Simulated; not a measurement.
# The cost of calculations on C9H6

C9H6 (SMILES C#Cc1ccc2c(c1)C2) has 15 atoms, and is taken here as neutral and with spin multiplicity 1. A run at the CCSD(T)/def2-SVP level (156 basis functions) needed 54 s, on 4 threads of an Arm Neoverse V1.

Neighbour distances: C–C 1.21 to 1.50 Å, C–H 1.07 to 1.10 Å. Single points, computed with an electronic-structure code. Each run used 4 threads of an Arm Neoverse V1.
- MP2 (def2-TZVPP, 363 functions; 9 frozen orbitals): 15 s; energy −345.65334 hartree, correlation energy −1.39859 hartree
- CCSD(T) (def2-SVP, 156 functions; 9 frozen orbitals): 54 s; energy −345.13982 hartree, correlation energy −1.25806 hartree

No ratio is drawn from the two times, since the runs differ in settings.

Another geometry was used too. Neighbour distances: C–C 1.20 to 1.49 Å, C–H 1.05 to 1.08 Å. Single point, run with an electronic-structure code. Settings: def2-SVP (156 functions); no search from other starts. r²SCAN-D4 took 2.3 s on 4 threads of an Arm Neoverse V1. Result: energy −345.94486 hartree.

The CCSD(T)/def2-SVP run was launched with `dft run input.yaml --threads 4 --pin off --max-ram 7830MiB --events-out events.jsonl --progress --plain --runs-dir runs`.

Each time is the wall time of a single run on a shared host, where other jobs can slow it. The times of the program are those of a development build of December 2026. Unless noted, its times include a search for a lower state from other starts. The results hold for the settings shown, and need not be converged.
